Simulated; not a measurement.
# How long does PBE-QIDH take for Ti4?

Ti4 has 4 atoms, and is taken here as neutral and with spin multiplicity 5, which need not be its ground state. A run at the PBE-QIDH/def2-TZVP level (180 basis functions) took 1.7 min, on 4 threads of an Intel Xeon 6975P-C (Granite Rapids), building on an earlier run. Every run below took under five minutes.

Neighbour distances: Ti–Ti 2.39 to 2.51 Å. Single points, computed with an electronic-structure code. Settings: def2-TZVP (180 functions); unrestricted; no search from other starts; started from an earlier run. Each one ran with 4 threads of an Intel Xeon 6975P-C (Granite Rapids).
- PBE-D4: 4.5 s; energy −3396.80798 hartree
- r²SCAN-D4: 25 s; energy −3397.49873 hartree
- HSE06-D4: 13 s; energy −3396.73418 hartree
- PBE0-D4: 22 s; energy −3396.76375 hartree
- PBE-QIDH (20 frozen orbitals): 1.7 min; energy −3396.13822 hartree

No ratio to PBE-D4 is drawn for the higher levels, because of a start from an earlier run. ⟨S²⟩ of the unrestricted determinant reaches 9.28, against 6.00 for a pure spin state.

The PBE-QIDH run was launched with `dft run in.yaml --threads 4 --pin off --events-out ev --progress --plain --max-ram 8704MiB`.

Each time is the wall time of a single run on a host shared with other jobs, which makes it rough. The times of the program are those of a development build of December 2026. Results belong to these settings; their convergence is not shown here.
